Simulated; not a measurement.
# Timings for GaAsO4: PBEsol and r²SCAN

The system is a crystal of composition GaAsO4. A relaxation of cell and atoms at the r²SCAN+rVV10 level (6 atoms, 4×8×4 k mesh) took 99 s, on 2 threads of an Arm Neoverse V2. Every run below took under five minutes.

Starting cell: 6 atoms, space group P2/m, edges of 5.349, 2.873 and 5.050 Å, angles of 90°, 91.3° and 90°, 12.93 Å³ per atom. Relaxation of cell and atoms, run with an electronic-structure code. Settings: plane waves to 500 eV with PAW; a 4×8×4 k mesh; no spin polarisation. r²SCAN+rVV10 took 99 s on 2 threads of an Arm Neoverse V2. Result: relaxed volume 10.98 Å³/atom, gap 3.12 eV.

Starting cell: 6 atoms, space group P1, edges of 5.361, 2.844 and 4.939 Å, angles of 90.5°, 91.6° and 88.8°, 12.54 Å³ per atom. Relaxation of cell and atoms, computed with an electronic-structure code. Settings: plane waves to 420 eV with PAW; a 4×6×4 k mesh; no spin polarisation. PBEsol took 86 s on 2 threads of an Arm Neoverse V1. Result: relaxed volume 12.92 Å³/atom, gap 2.72 eV.

The r²SCAN+rVV10 run was launched with `dft run input.yaml --threads 2 --pin off --max-ram 2211MiB --backend cpu --events-out ev --progress --plain --runs-dir out`.

Times are wall-clock times, each measured once on a host shared with other jobs, which makes it rough. The times of the program are those of a development build of December 2026. Gaps are read on the k mesh, which can miss the band edges. Results belong to these settings; their convergence is not shown here.
